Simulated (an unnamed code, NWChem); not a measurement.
# How long does CCSD(T) take for CH5BrOSn?

CH5BrOSn (SMILES C[O][SnH2][Br]) has 9 atoms, and is taken here as neutral and with spin multiplicity 1. A run at the CCSD(T)/def2-TZVPP level (230 basis functions) needed 4.1 min in the unnamed code, on 4 threads of an Arm Neoverse V1.

Neighbour distances include: Sn–Br 2.48 Å, Sn–O 1.95 Å, C–O 1.41 Å, Sn–H 1.69 to 1.70 Å. Single points, run with the unnamed code. Settings: core potential. Each run used 4 threads of an Arm Neoverse V1.

| Method | Basis | Energy (hartree) | Correlation energy (hartree) | HOMO–LUMO gap (eV) | Dipole (D) | Wall time | Notes |
| --- | --- | --- | --- | --- | --- | --- | --- |
| LDA | def2-TZVPP (230 functions) | −2900.04636 | – | 4.34 | – | 1.3 s |  |
| BLYP-D4 | def2-TZVPP (230 functions) | −2904.82407 | – | 4.42 | – | 2.1 s |  |
| B97M-V | def2-TZVPP (230 functions) | −2904.39906 | – | 5.21 | – | 10 s |  |
| r²SCAN-D4 | def2-TZVPP (230 functions) | −2904.88400 | – | 5.05 | 1.81 | 5.5 s | also forces |
| HSE06-D4 | def2-TZVPP (230 functions) | −2904.45656 | – | 6.14 | – | 3.6 s |  |
| LC-ωPBE | def2-TZVPP (230 functions) | −2904.49352 | – | 11.84 | – | 2.7 s |  |
| PBE0-D4 | def2-TZVPP (230 functions) | −2904.46016 | – | 6.91 | – | 3.2 s |  |
| B2PLYP | def2-TZVPP (230 functions) | −2904.19700 | – | – | – | 6.0 s | 15 frozen orbitals |
| MP2 | def2-QZVPP (435 functions) | −2903.13486 | −1.57819 | – | – | 22 s | 15 frozen orbitals |
| RPA@PBE | def2-TZVPP (230 functions) | −2902.98507 | −1.55098 | – | – | 6.0 s | 15 frozen orbitals |
| CCSD(T) | def2-TZVPP (230 functions) | −2902.57014 | −1.07121 | – | – | 4.1 min | 15 frozen orbitals |

On like hardware and at like settings, B2PLYP/def2-TZVPP took about 4.6 times as long as LDA/def2-TZVPP, RPA@PBE/def2-TZVPP about 4.6 times and CCSD(T)/def2-TZVPP about 190 times. No ratio to LDA/def2-TZVPP is drawn for r²SCAN-D4/def2-TZVPP or MP2/def2-QZVPP, since the runs differ in settings.

The geometry is the same as above. Single points with forces, run with NWChem 7.3.0. Settings: core potential. Each run used 1 thread of an Intel Xeon Platinum 8175M (Skylake).

| Method | Basis | Energy (hartree) | HOMO–LUMO gap (eV) | Dipole (D) |
| --- | --- | --- | --- | --- |
| SVWN5 | def2-SVPD (156 functions) | −2899.61813 | – | 1.81 |
| M06-2X | def2-TZVP (190 functions) | −2904.79837 | 9.46 | 1.91 |

The CCSD(T)/def2-TZVPP run was launched with `dft run in.yaml --threads 4 --pin off --events-out ev --progress --plain --max-ram 10444MiB`.

Times are wall-clock times, each measured once on a shared host, where other jobs can slow it. The times of the unnamed code are those of a development build of December 2026. Unless noted, its times include a search for a lower state from other starts. Results belong to these settings; their convergence is not shown here.
